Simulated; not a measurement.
# Timings for Si8H14: PBE, RPA@PBE and more

Si8H14 has 22 atoms, and is taken here as neutral and with spin multiplicity 1. A run at the RPA@PBE/def2-SVP level (214 basis functions) finished in 5.0 s, on 4 threads of an Intel Xeon Platinum 8581C (Emerald Rapids), building on an earlier run.

Neighbour distances: Si–Si 2.29 to 2.72 Å, Si–H 1.49 to 1.72 Å. Single points, computed with an electronic-structure code. Settings: no search from other starts. Each run used 4 threads of an Intel Xeon Platinum 8581C (Emerald Rapids).

| Method | Basis | Energy (hartree) | Correlation energy (hartree) | HOMO–LUMO gap (eV) | Dipole (D) | Wall time | Notes |
| --- | --- | --- | --- | --- | --- | --- | --- |
| PBE-D4 | def2-SVP (214 functions) | −2322.41719 | – | 3.00 | – | 2.5 s | started from an earlier run |
| r²SCAN-D4 | def2-TZVP (380 functions) | −2324.19602 | – | 3.22 | 1.25 | 12 s | started from an earlier run; also forces |
| HF | 6-31G (132 functions) | −2319.10272 | – | 9.23 | – | 1.4 s |  |
| B3LYP-D4 | 6-31G (132 functions) | −2324.19276 | – | 4.17 | – | 2.6 s |  |
| PBE0-D4 | def2-SVP (214 functions) | −2322.65573 | – | 4.60 | – | 4.7 s | started from an earlier run |
| ωB97M-V | def2-TZVP (380 functions) | −2324.18500 | – | 8.07 | – | 28 s | started from an earlier run |
| MP2 | def2-SVP (214 functions) | −2319.60766 | −0.80022 | – | – | 4.0 s | 40 frozen orbitals; started from an earlier run |
| RPA@PBE | def2-SVP (214 functions) | −2320.27454 | −1.56292 | – | – | 5.0 s | 40 frozen orbitals; started from an earlier run |

At the same numerical settings on the same kind of machine, B3LYP-D4/6-31G took about 1.8 times as long as HF/6-31G. No ratio to HF/6-31G is drawn for the other higher levels, since the runs differ in settings.

The RPA@PBE/def2-SVP run was launched with `dft run in.yaml --threads 4 --pin off --events-out ev --progress --plain --max-ram 6963MiB`.

Times are wall-clock times, each measured once on a host shared with other jobs, which makes it rough. The program was a development build of December 2026, and later builds may differ in speed. Results belong to these settings; their convergence is not shown here.
